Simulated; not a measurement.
Timings for C5H9O: HF and r²SCAN

C5H9O (SMILES CC1CC1(C)[O]) has 15 atoms, and is taken here as neutral and with spin multiplicity 2. A run at the r²SCAN-D4/def2-SVP level (129 basis functions) finished in 16 s, on 2 threads of an AMD EPYC (Zen 3).

Neighbour distances: C–O 1.25 Å, C–C 1.46 to 1.65 Å, C–H 1.08 to 1.09 Å. Single points, run with an electronic-structure code. Settings: unrestricted. Hardware for each run: 2 threads of an AMD EPYC (Zen 3).

Method     Basis                     Energy (hartree)  Wall time  Notes
r²SCAN-D4  def2-SVP (129 functions)  −270.73986        16 s       no search from other starts
HF         STO-3G (39 functions)     −266.04267        4.8 s

No cost ratio is given, since the runs differ in settings.

The r²SCAN-D4/def2-SVP run was launched with:
    dft run input.yaml --threads 2 --pin off --max-ram 4350MiB --events-out events.jsonl --progress --plain --runs-dir runs

Each time is the wall time of a single run on a shared host, where other jobs can slow it. The program was a development build of December 2026, and later builds may differ in speed. Unless noted, its times include a search for a lower state from other starts. The results hold for the settings shown, and need not be converged.
